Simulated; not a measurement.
How long does CCSD(T) take for GeH4S2O2?

GeH4S2O2 (SMILES [OH][Ge]([OH])([SH])[SH]) has 9 atoms, and is taken here as neutral and with spin multiplicity 1. A run at the CCSD(T)/def2-TZVPP level (250 basis functions) finished in 2.2 min, on 4 threads of an Intel Xeon Platinum 8488C (Sapphire Rapids). Every run below took under five minutes.

Neighbour distances: Ge–S 2.20 Å, Ge–O 1.77 Å, S–H 1.34 Å, O–H 0.96 Å. Single points, run with an electronic-structure code. Hardware for each run: 4 threads of an Intel Xeon Platinum 8488C (Sapphire Rapids).

Method     Basis                       Energy (hartree)  Correlation energy (hartree)  HOMO–LUMO gap (eV)  Dipole (D)  Wall time  Notes
LDA        def2-TZVPP (250 functions)  −3019.47746       –                             4.66                –           1.1 s
revPBE-D4  def2-TZVPP (250 functions)  −3026.12408       –                             4.84                –           1.6 s
B97M-V     def2-TZVPP (250 functions)  −3025.82225       –                             5.55                –           6.0 s
r²SCAN-D4  def2-TZVPP (250 functions)  −3026.32921       –                             5.36                0.11        3.4 s      also forces
BHLYP-D4   def2-TZVPP (250 functions)  −3026.37025       –                             9.16                –           3.2 s
HSE06-D4   def2-TZVPP (250 functions)  −3025.74741       –                             6.28                –           3.3 s
PBE0-D4    def2-TZVPP (250 functions)  −3025.76837       –                             7.05                –           2.8 s
PBE-QIDH   def2-TZVPP (250 functions)  −3025.24769       –                             –                   –           4.6 s      21 frozen orbitals
MP2        def2-QZVPP (463 functions)  −3024.19787       −1.42273                      –                   –           18 s       21 frozen orbitals
RPA@PBE    def2-TZVPP (250 functions)  −3024.32717       −1.70579                      –                   –           3.8 s      21 frozen orbitals
CCSD(T)    def2-TZVPP (250 functions)  −3023.86959       −1.16598                      –                   –           2.2 min    21 frozen orbitals

With matching settings and hardware, PBE-QIDH/def2-TZVPP took about 4.0 times as long as LDA/def2-TZVPP, RPA@PBE/def2-TZVPP about 3.3 times and CCSD(T)/def2-TZVPP about 110 times. No ratio to LDA/def2-TZVPP is drawn for r²SCAN-D4/def2-TZVPP or MP2/def2-QZVPP, since the runs differ in settings.

The CCSD(T)/def2-TZVPP run was launched with:
    dft run in.yaml --threads 4 --pin off --events-out ev --progress --plain --max-ram 10444MiB

Times are wall-clock times, each measured once on a host shared with other jobs, which makes it rough. The program was a development build of December 2026, and later builds may differ in speed. Unless noted, its times include a search for a lower state from other starts. The results hold for the settings shown, and need not be converged.
